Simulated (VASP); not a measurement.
# Cu3ZnN at 2 levels of theory: results, times and hardware

The system is a crystal of composition Cu3ZnN. A relaxation of cell and atoms at the r²SCAN level (5 atoms, 5×5×5 k mesh) finished in 3.3 min in VASP, with 1 MPI rank on an Intel Xeon Platinum 8375C (Ice Lake). Every run below took under five minutes.

Starting cell: 5 atoms, space group Pm-3m, edges of 3.878 Å, angles of 90°, 11.67 Å³ per atom. Relaxations of cell and atoms, run with VASP 6.6.1. Settings: plane waves to 600 eV with PAW (Cu, N, Zn); a 5×5×5 k mesh; no spin polarisation.
- LDA: 31 s with 1 MPI rank on an Intel Xeon Platinum 8559C (Emerald Rapids); relaxed volume 11.24 Å³/atom, no gap
- r²SCAN: 3.3 min with 1 MPI rank on an Intel Xeon Platinum 8375C (Ice Lake); relaxed volume 11.85 Å³/atom, no gap

No ratio is drawn from the two times, since the runs differ in hardware. The cell relaxes to 11.85 Å³ per atom with r²SCAN, against 11.24 with LDA. The time of r²SCAN includes a first step with PBE, which took 23 s.

Each step of the r²SCAN run was launched with `mpirun -np 1 vasp_std > vasp.out`.

Times are wall-clock times, each measured once on a host shared with other jobs, which makes it rough. The results hold for the settings shown, and need not be converged.
